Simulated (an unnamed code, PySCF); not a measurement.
# How long does PBE0 take for C5H10B2O?

C5H10B2O (SMILES BOBC(C)C#CC) has 18 atoms, and is taken here as neutral and with spin multiplicity 1. An NMR calculation at the PBE0/pcSseg-1 level (186 basis functions) finished in 27 s in PySCF, on 1 thread of an Arm Neoverse V2.

Neighbour distances include: B–O 1.30 Å, C–C 1.20 to 1.53 Å, B–C 1.62 Å, C–H 1.09 to 1.10 Å. Single points, computed with the unnamed code. Each one ran with 4 threads of an Arm Neoverse V1.

| Method | Basis | Energy (hartree) | Notes |
| --- | --- | --- | --- |
| r²SCAN-D4 | def2-SVP (162 functions) | −321.04158 | no search from other starts |
| HF | STO-3G (50 functions) | −315.47627 |  |

Another geometry was used too. Neighbour distances include: B–O 1.30 Å, C–C 1.20 to 1.54 Å, B–C 1.62 Å, C–H 1.09 to 1.10 Å. NMR calculation with field gradients, computed with PySCF 2.14.0 (with in-house routines). Settings: pcSseg-1 (186 functions); density fitting. PBE0 took 27 s on 1 thread of an Arm Neoverse V2. Result: mean C shielding 143.2 ppm, mean H shielding 28.93 ppm, HOMO–LUMO gap 6.40 eV.

The r²SCAN-D4/def2-SVP run was launched with `dft run input.yaml --threads 4 --pin off --max-ram 7830MiB --events-out events.jsonl --progress --plain --runs-dir runs`.

Times are wall-clock times, each measured once on a host shared with other jobs, which makes it rough. The unnamed code was a development build of December 2026. Results belong to these settings; their convergence is not shown here.
